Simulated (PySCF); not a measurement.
# Timings for C9H20S2: OLYP and PBE0

C9H20S2 (SMILES CCC(CC(CC)SC)SC) has 31 atoms, and is taken here as neutral and with spin multiplicity 1. An NMR calculation at the PBE0/6-31G* level (202 basis functions) needed 57 s in PySCF, on 1 thread of an Arm Neoverse V1. Every run below took under five minutes.

Neighbour distances: C–S 1.81 to 1.85 Å, C–C 1.52 to 1.53 Å, C–H 1.08 to 1.09 Å. NMR calculation, run with PySCF 2.14.0 (with in-house routines). Settings: 6-31G* (202 functions); density fitting. PBE0 took 57 s on 1 thread of an Arm Neoverse V1. Result: mean C shielding 166.1 ppm, mean H shielding 30.66 ppm, HOMO–LUMO gap 7.04 eV.

Another geometry was used too. Neighbour distances: C–S 1.81 to 1.83 Å, C–C 1.53 Å, C–H 1.09 to 1.10 Å. Single point, run with PySCF 2.14.0 (with in-house routines). Settings: 6-31G* (202 functions); density fitting. OLYP took 61 s on 1 thread of an Arm Neoverse V1. Result: energy −1151.16940 hartree, HOMO–LUMO gap 5.13 eV, dipole 1.92 D.

Each time is the wall time of a single run on a shared host, where other jobs can slow it. The results hold for the settings shown, and need not be converged.
